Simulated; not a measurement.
# What r²SCAN and CCSD(T) cost for C2H9NSi3

C2H9NSi3 (SMILES C#C[SiH2][SiH2][SiH2]N) has 15 atoms, and is taken here as neutral and with spin multiplicity 1. A run at the CCSD(T)/def2-SVP level (141 basis functions) finished in 20 s, on 2 threads of an Intel Xeon Platinum 8375C (Ice Lake). Every run below took under a minute.

Neighbour distances include: Si–Si 2.35 Å, Si–N 1.74 Å, Si–C 1.84 Å, C–C 1.22 Å. Single points, run with an electronic-structure code. Each run used 2 threads of an Intel Xeon Platinum 8375C (Ice Lake).

| Method | Basis | Energy (hartree) | Correlation energy (hartree) | Wall time | Notes |
| --- | --- | --- | --- | --- | --- |
| MP2 | def2-TZVPP (345 functions) | −1003.16650 | −0.88770 | 12 s | 18 frozen orbitals |
| CCSD(T) | def2-SVP (141 functions) | −1002.63336 | −0.82184 | 20 s | 18 frozen orbitals |

No cost ratio is given, since the runs differ in settings.

Another geometry was used too. Neighbour distances include: Si–Si 2.31 to 2.32 Å, Si–N 1.73 Å, Si–C 1.85 Å, C–C 1.20 Å. Single point, computed with an electronic-structure code. Settings: def2-SVP (141 functions); no search from other starts. r²SCAN-D4 took 2.2 s on 2 threads of an Intel Xeon Platinum 8375C (Ice Lake). Result: energy −1004.26975 hartree, HOMO–LUMO gap 5.16 eV.

The CCSD(T)/def2-SVP run was launched with `dft run input.yaml --threads 2 --pin off --max-ram 5220MiB --events-out events.jsonl --progress --plain --runs-dir runs`.

Times are wall-clock times, each measured once on a host shared with other jobs, which makes it rough. The program was a development build of December 2026, and later builds may differ in speed. Unless noted, its times include a search for a lower state from other starts. The results hold for the settings shown, and need not be converged.
